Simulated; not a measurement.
# Timings for NdH12O6: PBE, RPA@PBE and more

NdH12O6 has 19 atoms, and is taken here with a charge of +3 and with spin multiplicity 4, which need not be its ground state. A run at the RPA@PBE/def2-SVP level (222 basis functions) finished in 46 s, on 4 threads of an Intel Xeon at 2.5 GHz, building on an earlier run. Every run below took under five minutes.

Neighbour distances: Nd–O 2.42 Å, O–H 0.98 Å. Single points, run with an electronic-structure code. Settings: unrestricted; no search from other starts; core potential; started from an earlier run. Hardware for each run: 4 threads of an Intel Xeon at 2.5 GHz.
- PBE-D4 (def2-SVP, 222 functions): 38 s; energy −1018.25818 hartree
- r²SCAN-D4 (def2-TZVP, 351 functions; also forces): 4.4 min; energy −1019.18324 hartree
- PBE0-D4 (def2-SVP, 222 functions): 86 s; energy −1018.24202 hartree
- MP2 (def2-SVP, 222 functions; 10 frozen orbitals): 52 s; energy −1016.81051 hartree, correlation energy −2.00836 hartree
- RPA@PBE (def2-SVP, 222 functions; 10 frozen orbitals): 46 s; energy −1017.57662 hartree, correlation energy −2.89894 hartree

No ratio to PBE-D4/def2-SVP is drawn for the higher levels, because of different settings or a start from an earlier run.

The RPA@PBE/def2-SVP run was launched with `dft run in.yaml --threads 4 --pin off --events-out ev --progress --plain --max-ram 9574MiB`.

Each time is the wall time of a single run on a shared host, where other jobs can slow it. The program was a development build of December 2026, and later builds may differ in speed. Results belong to these settings; their convergence is not shown here.
